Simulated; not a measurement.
# The cost of calculations on C6H10O

C6H10O (SMILES C=CC(C)(C)C=O) has 17 atoms, and is taken here as neutral and with spin multiplicity 1. A run at the CCSD(T)/def2-SVP level (148 basis functions) finished in 96 s, on 2 threads of an Intel Xeon at 2.5 GHz (Skylake/Cascade Lake).

Neighbour distances: C–O 1.20 Å, C–C 1.33 to 1.53 Å, C–H 1.09 to 1.12 Å. Single points, computed with an electronic-structure code. Each run used 2 threads of an Intel Xeon at 2.5 GHz (Skylake/Cascade Lake).

| Method | Basis | Energy (hartree) | Correlation energy (hartree) | Wall time | Notes |
| --- | --- | --- | --- | --- | --- |
| MP2 | def2-TZVPP (357 functions) | −309.21704 | −1.23661 | 44 s | 7 frozen orbitals |
| CCSD(T) | def2-SVP (148 functions) | −308.75047 | −1.11585 | 96 s | 7 frozen orbitals |

No cost ratio is given, since the runs differ in settings.

Another geometry was used too. Neighbour distances: C–O 1.20 Å, C–C 1.32 to 1.53 Å, C–H 1.08 to 1.11 Å. Single point, run with an electronic-structure code. Settings: def2-SVP (148 functions); no search from other starts. r²SCAN-D4 took 6.0 s on 2 threads of an Intel Xeon at 2.5 GHz (Skylake/Cascade Lake). Result: energy −309.43524 hartree, HOMO–LUMO gap 4.16 eV.

The CCSD(T)/def2-SVP run was launched with `dft run input.yaml --threads 2 --pin off --max-ram 5220MiB --events-out events.jsonl --progress --plain --runs-dir runs`.

Each time is the wall time of a single run on a shared host, where other jobs can slow it. The program was a development build of December 2026, and later builds may differ in speed. Unless noted, its times include a search for a lower state from other starts. Results belong to these settings; their convergence is not shown here.
